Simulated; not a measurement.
# What PBEsol and r²SCAN cost for CsSrBr3

The system is a crystal of composition CsSrBr3. A relaxation of cell and atoms at the r²SCAN+rVV10 level (10 atoms, 6×6×4 k mesh) took 2.6 min, on 4 threads of an AMD EPYC (Zen 3). Every run below took under five minutes.

Starting cell: 10 atoms, space group P6_3/mmc, edges of 7.839, 7.839 and 7.555 Å, angles of 90°, 90° and 120°, 40.20 Å³ per atom. Relaxation of cell and atoms, computed with an electronic-structure code. Settings: plane waves to 500 eV with PAW; a 6×6×4 k mesh; no spin polarisation. r²SCAN+rVV10 took 2.6 min on 4 threads of an AMD EPYC (Zen 3). Result: relaxed volume 40.00 Å³/atom, gap 4.61 eV.

Starting cell: 10 atoms, space group P6_3/mmc, edges of 8.015, 8.015 and 7.140 Å, angles of 90°, 90° and 120°, 39.72 Å³ per atom. Relaxation of cell and atoms, computed with an electronic-structure code. Settings: plane waves to 420 eV with PAW; a 6×6×6 k mesh; no spin polarisation. PBEsol took 80 s on 4 threads of an AMD EPYC (Zen 3). Result: relaxed volume 40.20 Å³/atom, gap 3.92 eV.

The r²SCAN+rVV10 run was launched with `dft run input.yaml --threads 4 --pin off --max-ram 4608MiB --backend cpu --events-out ev --progress --plain --runs-dir out`.

Times are wall-clock times, each measured once on a shared host, where other jobs can slow it. The times of the program are those of a development build of December 2026. Gaps are read on the k mesh, which can miss the band edges. The results hold for the settings shown, and need not be converged.
